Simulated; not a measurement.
# How long does r²SCAN take for SiS2?

The system is a crystal of composition SiS2. A relaxation of cell and atoms at the r²SCAN level (12 atoms, 4×4×4 k mesh) finished in 50 s, on 2 threads of an Intel Xeon Platinum 8488C (Sapphire Rapids). Every run below took under five minutes.

Starting cell: 12 atoms, space group P4_32_12, edges of 5.784, 5.784 and 7.980 Å, angles of 90°, 22.25 Å³ per atom. Relaxation of cell and atoms, run with an electronic-structure code. Further output: fields on a grid. Settings: plane waves to 500 eV with PAW; a 4×4×4 k mesh; no spin polarisation. r²SCAN took 50 s on 2 threads of an Intel Xeon Platinum 8488C (Sapphire Rapids). Result: relaxed volume 22.20 Å³/atom, gap 2.60 eV.

Starting cell: 12 atoms, space group P4_32_12, edges of 6.058, 6.058 and 8.459 Å, angles of 90°, 25.87 Å³ per atom. Relaxation of cell and atoms, computed with an electronic-structure code. Settings: plane waves to 420 eV with PAW; a 4×4×4 k mesh; no spin polarisation. PBE took 1.8 min on 2 threads of an Arm Neoverse V1. Result: relaxed volume 23.16 Å³/atom, gap 2.24 eV.

The r²SCAN run was launched with `dft run input.yaml --threads 2 --pin off --max-ram 5120MiB --backend cpu --events-out ev --progress --plain --runs-dir out`.

Each time is the wall time of a single run on a host shared with other jobs, which makes it rough. The program was a development build of December 2026, and later builds may differ in speed. Gaps are read on the k mesh, which can miss the band edges. Results belong to these settings; their convergence is not shown here.
